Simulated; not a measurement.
# The cost of calculations on BSiH5S

BSiH5S has 8 atoms, and is taken here as neutral and with spin multiplicity 1. A run at the CCSD(T)/def2-TZVPP level (185 basis functions) finished in 27 s, on 2 threads of an Arm Neoverse V2.

Neighbour distances: B–S 1.87 Å, B–Si 1.89 Å, S–H 1.36 Å, B–H 1.20 Å. No bond of normal length joins BSiH3S, H and H, which come within 0.82 Å. Single points, computed with an electronic-structure code. Settings: def2-TZVPP (185 functions). Each one ran with 2 threads of an Arm Neoverse V2.
- PBE-D4: 1.9 s; energy −715.06721 hartree
- r²SCAN-D4: 4.0 s; energy −715.34941 hartree
- B3LYP-D4: 2.6 s; energy −715.48095 hartree
- PBE0-D4: 2.5 s; energy −715.12750 hartree, HOMO–LUMO gap 4.21 eV
- ωB97M-V: 8.5 s; energy −715.34616 hartree
- CCSD(T) (11 frozen orbitals): 27 s; energy −714.42465 hartree, correlation energy −0.51744 hartree

On like hardware and at like settings, r²SCAN-D4 took about 2.1 times as long as PBE-D4, ωB97M-V about 4.6 times and CCSD(T) about 14 times.

The CCSD(T) run was launched with `dft run in.yaml --threads 2 --pin off --events-out ev --progress --plain --max-ram 4352MiB`.

Each time is the wall time of a single run on a shared host, where other jobs can slow it. The times of the program are those of a development build of December 2026. Unless noted, its times include a search for a lower state from other starts. Results belong to these settings; their convergence is not shown here.
